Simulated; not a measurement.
# What PBE and CCSD(T) cost for C2H2BO

C2H2BO has 6 atoms, and is taken here with a charge of −1 and with spin multiplicity 1. A run at the CCSD(T)/def2-TZVPPD level (185 basis functions) needed 46 s, on 2 threads of an Arm Neoverse V2.

Neighbour distances: C–O 1.20 Å, B–C 1.40 to 1.43 Å, C–H 1.09 Å. Single points, run with an electronic-structure code. Settings: def2-TZVPPD (185 functions). Each run used 2 threads of an Arm Neoverse V2.

| Method | Energy (hartree) | Correlation energy (hartree) | HOMO–LUMO gap (eV) | Wall time | Notes |
| --- | --- | --- | --- | --- | --- |
| PBE-D4 | −177.30505 | – | – | 2.2 s |  |
| r²SCAN-D4 | −177.41326 | – | – | 3.9 s |  |
| B3LYP-D4 | −177.53044 | – | – | 2.4 s |  |
| PBE0-D4 | −177.30029 | – | 2.74 | 2.2 s |  |
| ωB97M-V | −177.44551 | – | – | 18 s |  |
| CCSD(T) | −177.13942 | −0.70835 | – | 46 s | 4 frozen orbitals |

With matching settings and hardware, r²SCAN-D4 took about 1.7 times as long as PBE-D4, ωB97M-V about 7.9 times and CCSD(T) about 21 times. The highest filled level lies above zero in at least one run, where the extra charge is then held only by the finite basis.

The CCSD(T) run was launched with `dft run in.yaml --threads 2 --pin off --events-out ev --progress --plain --max-ram 4352MiB`.

Each time is the wall time of a single run on a shared host, where other jobs can slow it. The times of the program are those of a development build of December 2026. Unless noted, its times include a search for a lower state from other starts. Results belong to these settings; their convergence is not shown here.
